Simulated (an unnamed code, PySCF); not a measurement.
# What r²SCAN and CCSD(T) cost for C6H7B

C6H7B (SMILES BC=CC=CC#C) has 14 atoms, and is taken here as neutral and with spin multiplicity 1. A run at the CCSD(T)/def2-SVP level (133 basis functions) finished in 22 s in the unnamed code, on 2 threads of an Intel Xeon Platinum 8488C (Sapphire Rapids).

Neighbour distances: C–C 1.22 to 1.44 Å, B–C 1.53 Å, C–H 1.07 to 1.10 Å, B–H 1.21 Å. Single points, run with the unnamed code. Hardware for each run: 2 threads of an Intel Xeon Platinum 8488C (Sapphire Rapids).

| Method | Basis | Energy (hartree) | Correlation energy (hartree) | Wall time | Notes |
| --- | --- | --- | --- | --- | --- |
| MP2 | def2-TZVPP (315 functions) | −256.98012 | −1.03224 | 11 s | 7 frozen orbitals |
| CCSD(T) | def2-SVP (133 functions) | −256.61740 | −0.95146 | 22 s | 7 frozen orbitals |

No cost ratio is given, since the runs differ in settings.

Another geometry was used too. Neighbour distances: C–C 1.20 to 1.43 Å, B–C 1.53 Å, C–H 1.05 to 1.09 Å, B–H 1.17 Å. NMR calculation with field gradients and a triplet excitation, computed with PySCF 2.14.0 (with in-house routines). Settings: pcSseg-1 (154 functions); density fitting; PBE0. Result: mean C shielding 54.5 ppm, mean H shielding 25.21 ppm, HOMO–LUMO gap 4.25 eV.

Neighbour distances: C–C 1.20 to 1.43 Å, B–C 1.53 Å, C–H 1.05 to 1.09 Å, B–H 1.17 Å. Single point, run with the unnamed code. Settings: def2-SVP (133 functions); no search from other starts. r²SCAN-D4 took 2.0 s on 2 threads of an Intel Xeon Platinum 8488C (Sapphire Rapids). Result: energy −257.21905 hartree, HOMO–LUMO gap 2.88 eV.

The CCSD(T)/def2-SVP run was launched with `dft run input.yaml --threads 2 --pin off --max-ram 5220MiB --events-out events.jsonl --progress --plain --runs-dir runs`.

Each time is the wall time of a single run on a shared host, where other jobs can slow it. The unnamed code was a development build of December 2026, and later builds may differ in speed. Unless noted, its times include a search for a lower state from other starts. Results belong to these settings; their convergence is not shown here.
